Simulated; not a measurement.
# How long does CCSD(T) take for C4H8NPSi2?

C4H8NPSi2 (SMILES C#CC(C#N)[SiH2][SiH2]P) has 16 atoms, and is taken here as neutral and with spin multiplicity 1. A run at the CCSD(T)/def2-SVP level (164 basis functions) needed 45 s, on 4 threads of an Arm Neoverse V2.

Neighbour distances include: Si–P 2.27 Å, Si–Si 2.35 Å, Si–C 1.95 Å, C–N 1.16 Å. Single points, computed with an electronic-structure code. Each one ran with 4 threads of an Arm Neoverse V2.

| Method | Basis | Energy (hartree) | Correlation energy (hartree) | Wall time | Notes |
| --- | --- | --- | --- | --- | --- |
| MP2 | def2-TZVPP (393 functions) | −1130.42133 | −1.20828 | 17 s | 20 frozen orbitals |
| CCSD(T) | def2-SVP (164 functions) | −1129.75839 | −1.10459 | 45 s | 20 frozen orbitals |

No cost ratio is given, since the runs differ in settings.

Another geometry was used too. Neighbour distances include: Si–P 2.24 Å, Si–Si 2.32 Å, Si–C 1.95 Å, C–N 1.15 Å. Single point, run with an electronic-structure code. Settings: def2-SVP (164 functions); no search from other starts. r²SCAN-D4 took 2.9 s on 4 threads of an Arm Neoverse V2. Result: energy −1131.58030 hartree.

The CCSD(T)/def2-SVP run was launched with `dft run input.yaml --threads 4 --pin off --max-ram 7830MiB --events-out events.jsonl --progress --plain --runs-dir runs`.

Times are wall-clock times, each measured once on a host shared with other jobs, which makes it rough. The times of the program are those of a development build of December 2026. Unless noted, its times include a search for a lower state from other starts. Results belong to these settings; their convergence is not shown here.
